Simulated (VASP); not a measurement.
# What PBE and r²SCAN cost for HfAu3SnGe

The system is a crystal of composition HfAu3SnGe. A run at the r²SCAN level (6 atoms, 6×6×6 k mesh) took 8.3 min in VASP, with 1 MPI rank on an AMD EPYC (Zen 5). Every run below took under ten minutes.

Cell: 6 atoms, space group R3m, edges of 5.269 Å, angles of 67.4°, 19.96 Å³ per atom. Single points with forces, stress and fields on a grid, computed with VASP 6.6.1. Settings: a 6×6×6 k mesh; no spin polarisation.

| Method | Basis | Gap (eV) | Pressure (GPa) | Largest force (eV/Å) | Wall time | Hardware |
| --- | --- | --- | --- | --- | --- | --- |
| PBE | PAW (Au, Ge_d, Hf_pv, Sn_d), 500 eV | none | −0.3 | 0.023 | 2.2 min | 1 MPI rank, Intel Xeon |
| r²SCAN | PAW (Au, Ge_d, Hf_pv, Sn_d), 550 eV | none | −3.4 | 0.078 | 8.3 min | 1 MPI rank, AMD EPYC (Zen 5) |

No cost ratio is given, since the runs differ in hardware and settings. The time of r²SCAN includes a first step with PBE, which took 1.9 min.

Each step of the r²SCAN run was launched with `mpirun -np 1 vasp_std > vasp.out`.

Times are wall-clock times, each measured once on a shared host, where other jobs can slow it. The results hold for the settings shown, and need not be converged.
